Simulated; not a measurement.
# What r²SCAN and CCSD(T) cost for SiNHSe2

SiNHSe2 (SMILES N=[Si]1[Se][Se]1) has 5 atoms, and is taken here as neutral and with spin multiplicity 1. A run at the CCSD(T)/def2-SVP level (101 basis functions) finished in 32 s, on 1 thread of an Intel Xeon at 2.5 GHz (Skylake/Cascade Lake). Every run below took under a minute.

Neighbour distances: Se–Se 2.53 Å, Si–Se 2.22 to 2.25 Å, Si–N 1.60 Å, N–H 1.02 Å. Single points, computed with an electronic-structure code. Hardware for each run: 1 thread of an Intel Xeon at 2.5 GHz (Skylake/Cascade Lake).

| Method | Basis | Energy (hartree) | Correlation energy (hartree) | HOMO–LUMO gap (eV) | Dipole (D) | Wall time | Notes |
| --- | --- | --- | --- | --- | --- | --- | --- |
| PBE0 | def2-TZVPD (203 functions) | −5147.26260 | – | 3.59 | 1.66 | 37 s | also forces |
| MP2 | def2-TZVPP (183 functions) | −5144.54423 | −0.85233 | – | – | 35 s | 24 frozen orbitals |
| CCSD(T) | def2-SVP (101 functions) | −5143.67285 | −0.75735 | – | – | 32 s | 24 frozen orbitals |

No ratio to PBE0/def2-TZVPD is drawn for MP2/def2-TZVPP or CCSD(T)/def2-SVP, since the runs differ in settings.

Another geometry was used too. Neighbour distances: Se–Se 2.48 Å, Si–Se 2.25 to 2.26 Å, Si–N 1.61 Å, N–H 1.01 Å. Single point, computed with an electronic-structure code. Settings: def2-SVP (101 functions); no search from other starts. r²SCAN-D4 took 5.7 s on 1 thread of an Intel Xeon at 2.5 GHz (Skylake/Cascade Lake). Result: energy −5147.18716 hartree.

The CCSD(T)/def2-SVP run was launched with `dft run input.yaml --threads 1 --pin off --max-ram 2610MiB --events-out events.jsonl --progress --plain --runs-dir runs`.

Times are wall-clock times, each measured once on a shared host, where other jobs can slow it. The times of the program are those of a development build of December 2026. Unless noted, its times include a search for a lower state from other starts. Results belong to these settings; their convergence is not shown here.
